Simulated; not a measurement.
# HfO2 at 2 levels of theory: results, times and hardware

The system is a periodic cell of composition HfO2. A run at the PBE0 level (96 atoms, 1×1×1 shifted k mesh) needed 2.6 min, on one NVIDIA H100 GPU and 4 threads of an AMD EPYC 7R13 (Zen 3).

Cell: 96 atoms, space group P1, edges of 10.192, 10.353 and 10.541 Å, angles of 90°, 99.6° and 90°, 11.42 Å³ per atom. Single points with forces, populations and analysis of states, computed with an electronic-structure code. Settings: plane waves to 420 eV with PAW; a 1×1×1 shifted k mesh; no spin polarisation; symmetry off. Each one ran with one NVIDIA H100 GPU and 4 threads of an AMD EPYC 7R13 (Zen 3).
- PBEsol (also stress): 35 s; gap 3.46 eV, largest force 5.269 eV/Å
- PBE0: 2.6 min; gap 5.82 eV, largest force 5.697 eV/Å

No cost ratio is given, since the runs differ in settings. From PBEsol to PBE0 the gap goes from 3.46 to 5.82 eV. The forces show that the atoms are well away from equilibrium. A busy host probably lengthened the run of PBEsol.

The PBE0 run was launched with `dft run in.yaml --threads 4 --pin off --max-ram 61750MiB --runs-dir r --events-out ev --progress --plain --backend cuda --devices 0, --max-vram 37GiB`.

Times are wall-clock times, each measured once on a host shared with other jobs, which makes it rough. Other jobs may have used the GPU too. The times of the program are those of a development build of December 2026. Gaps are read on the k mesh, which can miss the band edges. The results hold for the settings shown, and need not be converged.
